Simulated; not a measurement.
# C26H27Cl3 at 2 levels of theory: results, times and hardware

C26H27Cl3 (SMILES CCC(CC(CC(C)c1ccc(Cl)cc1)c1ccc(Cl)cc1)c1ccc(Cl)cc1) has 56 atoms, and is taken here as neutral and with spin multiplicity 3, which need not be its ground state. A run at the PBE0-D4/def2-SVP level (553 basis functions) finished in 16 s, on one NVIDIA H100 GPU and 2 threads of an AMD EPYC 7R13 (Zen 3). Every run below took under a minute.

Neighbour distances: C–Cl 1.74 Å, C–C 1.40 to 1.54 Å, C–H 1.09 to 1.11 Å. Single points, computed with an electronic-structure code. Settings: def2-SVP (553 functions); unrestricted; no search from other starts; density fitting. Each run used one NVIDIA H100 GPU and 2 threads of an AMD EPYC 7R13 (Zen 3).

| Method | Energy (hartree) | Wall time | Notes |
| --- | --- | --- | --- |
| PBE-D4 | −2384.54625 | 12 s | started from an earlier run |
| PBE0-D4 | −2384.78493 | 16 s |  |

No cost ratio is given, since the runs differ in settings.

The PBE0-D4 run was launched with `dft run in.yaml --threads 2 --pin off --events-out ev --progress --plain --max-ram 32768MiB --backend cuda --devices 0, --max-vram 18GiB`.

Each time is the wall time of a single run on a host shared with other jobs, which makes it rough. Other jobs may have used the GPU too. The program was a development build of December 2026, and later builds may differ in speed. Results belong to these settings; their convergence is not shown here.
